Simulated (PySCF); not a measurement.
# The cost of calculations on C6H18N2Si

C6H18N2Si (SMILES CC[Si](CC)(NC)NC) has 27 atoms, and is taken here as neutral and with spin multiplicity 1. An NMR calculation at the PBE0/pcSseg-1 level (250 basis functions) took 3.6 min in PySCF, on 1 thread of an Intel Xeon at 2.5 GHz. Every run below took under five minutes.

Neighbour distances include: Si–N 1.74 Å, Si–C 1.89 Å, C–N 1.44 Å, C–C 1.53 Å. NMR calculations, computed with PySCF 2.14.0 (with in-house routines). Settings: pcSseg-1 (250 functions); density fitting. Each run used 1 thread of an Intel Xeon at 2.5 GHz.

| Method | Mean C shielding (ppm) | Mean H shielding (ppm) | HOMO–LUMO gap (eV) | Wall time | Notes |
| --- | --- | --- | --- | --- | --- |
| KT2 | 167.2 | 29.89 | 5.19 | 3.9 min |  |
| PBE0 | 169.6 | 30.08 | 7.37 | 3.6 min | also field gradients and fields on a grid |

No cost ratio is given, since the runs differ in settings.

Times are wall-clock times, each measured once on a shared host, where other jobs can slow it. The results hold for the settings shown, and need not be converged.
